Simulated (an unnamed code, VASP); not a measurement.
# Timings for C65: PBEsol, HSE06 and more

The system is a supercell of composition C65 with a charge of −1 per cell. A run at the HSE06 level (65 atoms, 1×1×1 k mesh) finished in 31 min in VASP, on one NVIDIA H100 GPU and 4 MPI ranks on an AMD EPYC 7R13 (Zen 3).

Cell: 65 atoms, edges of 7.108 Å, angles of 90°, 5.52 Å³ per atom. Single points with forces, stress and populations, computed with VASP 6.6.1. Settings: plane waves to 520 eV with PAW (C); spin-polarised.

| Method | k mesh | Largest force (eV/Å) | Net moment (μB) | Wall time | Hardware | Notes |
| --- | --- | --- | --- | --- | --- | --- |
| PBEsol | 2×2×2 shifted | 0.256 | 1.00 | 13 min | 1 MPI rank, AMD EPYC (Zen 5) |  |
| HSE06 | 1×1×1 | 0.678 | 1.00 | 31 min | 1 × NVIDIA H100 + 4 MPI ranks, AMD EPYC 7R13 (Zen 3) | PRECFOCK = Fast |

No ratio is drawn from the two times, since the runs differ in hardware and settings. The time of HSE06 includes a first step with PBE, which took 2.6 min. A busy host probably lengthened the run of HSE06.

The cell is the same as above. Single points with forces and populations, computed with the unnamed code. Settings: spin-polarised. Each run used one NVIDIA H100 GPU and 2 threads of an AMD EPYC 7R13 (Zen 3).

| Method | Basis | k mesh | Gap (eV) | Largest force (eV/Å) | Net moment (μB) | Notes |
| --- | --- | --- | --- | --- | --- | --- |
| PBEsol | PAW, 420 eV | 2×2×2 shifted | 0.37 | 0.237 | 1.00 |  |
| r²SCAN | PAW, 500 eV | 1×1×1 shifted | 0.65 | 0.891 | 1.00 | symmetry off; also analysis of states |

Each step of the HSE06 run was launched with `mpirun -np 4 vasp_gam > vasp.out`.

Times are wall-clock times, each measured once on a shared host, where other jobs can slow it. Other jobs may have used the GPU too. The unnamed code was a development build of December 2026. Gaps lie between the cell's highest filled and lowest empty level on the k mesh. The 1×1×1 mesh is coarse, and a denser one would cost more. The results hold for the settings shown, and need not be converged.
